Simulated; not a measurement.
# What HF and r²SCAN cost for CHOSSn

CHOSSn has 5 atoms, and is taken here as neutral and with spin multiplicity 2. A run at the r²SCAN-D4/def2-SVP level (77 basis functions) finished in 9.3 s, on 1 thread of an AMD EPYC (Zen 3). Every run below took under a minute.

Neighbour distances: Sn–S 2.27 Å, Sn–O 2.50 Å, C–O 1.19 Å, C–H 1.10 Å. Single points, computed with an electronic-structure code. Settings: unrestricted. Each run used 1 thread of an AMD EPYC (Zen 3).

| Method | Basis | Energy (hartree) | Wall time | Notes |
| --- | --- | --- | --- | --- |
| r²SCAN-D4 | def2-SVP (77 functions) | −726.16622 | 9.3 s | no search from other starts; core potential |
| HF | STO-3G (47 functions) | −6468.19012 | 48 s |  |

No ratio is drawn from the two times, since the runs differ in settings. ⟨S²⟩ of the unrestricted determinant reaches 1.65, against 0.75 for a pure spin state. A busy host probably lengthened the run of HF/STO-3G.

The r²SCAN-D4/def2-SVP run was launched with `dft run input.yaml --threads 1 --pin off --max-ram 2610MiB --events-out events.jsonl --progress --plain --runs-dir runs`.

Each time is the wall time of a single run on a host shared with other jobs, which makes it rough. The times of the program are those of a development build of December 2026. Unless noted, its times include a search for a lower state from other starts. The results hold for the settings shown, and need not be converged.
